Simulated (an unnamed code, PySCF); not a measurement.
# CH3NOSSi at 10 levels of theory: results, times and hardware

CH3NOSSi has 8 atoms, and is taken here with a charge of +1 and with spin multiplicity 2. A run at the CCSD(T)/def2-SVP level (93 basis functions) took 3.6 min in the unnamed code, on 1 thread of an Arm Neoverse V2.

Neighbour distances include: Si–S 2.10 Å, C–S 1.83 Å, Si–O 1.63 Å, Si–C 1.83 Å. Single points, computed with the unnamed code. Settings: def2-SVP (93 functions); unrestricted. Hardware for each run: 1 thread of an Arm Neoverse V2.

| Method | Energy (hartree) | Correlation energy (hartree) | Wall time | Notes |
| --- | --- | --- | --- | --- |
| PBE | −856.41749 | – | 15 s |  |
| revPBE | −856.74483 | – | 15 s |  |
| r²SCAN | −856.77708 | – | 41 s |  |
| HF | −854.73926 | – | 22 s |  |
| B3LYP | −856.94327 | – | 29 s |  |
| BHLYP | −856.80272 | – | 29 s |  |
| PBE0 | −856.46332 | – | 38 s |  |
| MP2 | −855.38460 | −0.64534 | 17 s | 13 frozen orbitals |
| CCSD(T) | −855.46217 | −0.72291 | 3.6 min | 13 frozen orbitals |

No ratio to PBE is drawn for the higher levels, because of different settings or searches for a lower state. ⟨S²⟩ of the unrestricted determinant reaches 0.98, against 0.75 for a pure spin state. MP2 gives 89 % of the correlation energy of CCSD(T). The T1 diagnostic reaches 0.047, so coupled cluster is less dependable here than usual.

The geometry is the same as above. Single point, run with PySCF 2.14.0. Settings: cc-pVDZ (93 functions); unrestricted; B2PLYP (13 frozen orbitals). Result: energy −856.84368 hartree.

The CCSD(T)/def2-SVP run was launched with `dft run in.yaml --threads 1 --pin off --max-ram 2610MiB --events-out events.jsonl --progress --plain --runs-dir runs`.

Times are wall-clock times, each measured once on a shared host, where other jobs can slow it. The times of the unnamed code are those of a development build of December 2026. Unless noted, its times include a search for a lower state from other starts. The results hold for the settings shown, and need not be converged.
